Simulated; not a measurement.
# How long does CCSD(T) take for Al2F2?

Al2F2 has 4 atoms, and is taken here with a charge of −1 and with spin multiplicity 2. A run at the CCSD(T)/def2-TZVPD level (166 basis functions) finished in 64 s, on 4 threads of an Arm Neoverse V1, building on an earlier run.

Neighbour distances: Al–Al 3.00 Å, Al–F 1.66 Å. Single points, run with an electronic-structure code. Settings: unrestricted; no search from other starts. Each one ran with 4 threads of an Arm Neoverse V1.
- PBE-D4 (def2-TZVPD, 166 functions; started from an earlier run): 4.8 s; energy −684.35662 hartree
- r²SCAN-D4 (def2-TZVPD, 166 functions; started from an earlier run): 11 s; energy −684.66946 hartree
- B3LYP-D3(BJ) (def2-TZVPP, 146 functions; also forces): 2.7 s; energy −684.85265 hartree
- PBE0-D4 (def2-TZVPD, 166 functions; started from an earlier run): 6.5 s; energy −684.38986 hartree
- CCSD(T) (def2-TZVPD, 166 functions; 12 frozen orbitals; started from an earlier run): 64 s; energy −683.63501 hartree, correlation energy −0.67441 hartree

No ratio to PBE-D4/def2-TZVPD is drawn for the higher levels, because of different settings or a start from an earlier run. The highest filled level lies above zero in at least one run, where the extra charge is then held only by the finite basis. ⟨S²⟩ of the unrestricted determinant reaches 1.00, against 0.75 for a pure spin state. The T1 diagnostic reaches 0.047, so coupled cluster is less dependable here than usual.

The CCSD(T)/def2-TZVPD run was launched with `dft run in.yaml --threads 4 --pin off --events-out ev --progress --plain --max-ram 3916MiB`.

Times are wall-clock times, each measured once on a host shared with other jobs, which makes it rough. The times of the program are those of a development build of December 2026. Results belong to these settings; their convergence is not shown here.
